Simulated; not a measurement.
# Timings for BH3OCl: PBE, CCSD(T) and more

BH3OCl (SMILES [OH2+]BCl) has 6 atoms, and is taken here with a charge of +1 and with spin multiplicity 1. A run at the CCSD(T)/def2-TZVPP level (146 basis functions) finished in 9.0 s, on 2 threads of an Arm Neoverse V2.

Neighbour distances: B–Cl 1.68 Å, B–O 1.46 Å, O–H 0.97 to 0.98 Å, B–H 1.18 Å. Single points, run with an electronic-structure code. Settings: def2-TZVPP (146 functions). Each one ran with 2 threads of an Arm Neoverse V2.

| Method | Energy (hartree) | Correlation energy (hartree) | HOMO–LUMO gap (eV) | Wall time | Notes |
| --- | --- | --- | --- | --- | --- |
| PBE-D4 | −561.58247 | – | – | 0.90 s |  |
| r²SCAN-D4 | −561.80889 | – | – | 1.9 s |  |
| B3LYP-D4 | −561.91915 | – | – | 1.2 s |  |
| PBE0-D4 | −561.62773 | – | 8.13 | 1.1 s |  |
| ωB97M-V | −561.83251 | – | – | 3.7 s |  |
| CCSD(T) | −561.21130 | −0.57349 | – | 9.0 s | 7 frozen orbitals |

With matching settings and hardware, ωB97M-V took about 2.0 times as long as r²SCAN-D4, and CCSD(T) about 4.9 times.

The CCSD(T) run was launched with `dft run in.yaml --threads 2 --pin off --events-out ev --progress --plain --max-ram 4352MiB`.

Times are wall-clock times, each measured once on a host shared with other jobs, which makes it rough. The program was a development build of December 2026, and later builds may differ in speed. Unless noted, its times include a search for a lower state from other starts. The results hold for the settings shown, and need not be converged.
